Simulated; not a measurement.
# CH2BrClGe at 4 levels of theory: results, times and hardware

CH2BrClGe (SMILES [Cl][Ge-]1[CH2][Br+]1) has 6 atoms, and is taken here as neutral and with spin multiplicity 1. A run at the CCSD(T)/def2-SVP level (106 basis functions) took 36 s, on 1 thread of an Intel Xeon at 2.5 GHz (Skylake/Cascade Lake).

Neighbour distances include: Ge–Br 2.78 Å, Ge–Cl 2.23 Å, C–Br 1.99 Å, Ge–C 2.03 Å. Single points, computed with an electronic-structure code. Each run used 1 thread of an Intel Xeon at 2.5 GHz (Skylake/Cascade Lake).

| Method | Basis | Energy (hartree) | Correlation energy (hartree) | HOMO–LUMO gap (eV) | Dipole (D) | Wall time | Notes |
| --- | --- | --- | --- | --- | --- | --- | --- |
| PBE0 | def2-TZVPD (212 functions) | −5149.97453 | – | 4.98 | 2.66 | 36 s | also forces |
| MP2 | def2-TZVPP (197 functions) | −5147.23976 | −0.86737 | – | – | 26 s | 24 frozen orbitals |
| CCSD(T) | def2-SVP (106 functions) | −5146.34170 | −0.75553 | – | – | 36 s | 24 frozen orbitals |

No ratio to PBE0/def2-TZVPD is drawn for MP2/def2-TZVPP or CCSD(T)/def2-SVP, since the runs differ in settings.

Another geometry was used too. Neighbour distances include: Ge–Br 2.70 Å, Ge–Cl 2.16 Å, C–Br 1.97 Å, Ge–C 2.08 Å. Single point, computed with an electronic-structure code. Settings: def2-SVP (106 functions); no search from other starts. r²SCAN-D4 took 6.6 s on 1 thread of an Intel Xeon at 2.5 GHz (Skylake/Cascade Lake). Result: energy −5149.88594 hartree, HOMO–LUMO gap 3.77 eV.

The CCSD(T)/def2-SVP run was launched with `dft run input.yaml --threads 1 --pin off --max-ram 2610MiB --events-out events.jsonl --progress --plain --runs-dir runs`.

Each time is the wall time of a single run on a shared host, where other jobs can slow it. The program was a development build of December 2026, and later builds may differ in speed. Unless noted, its times include a search for a lower state from other starts. Results belong to these settings; their convergence is not shown here.
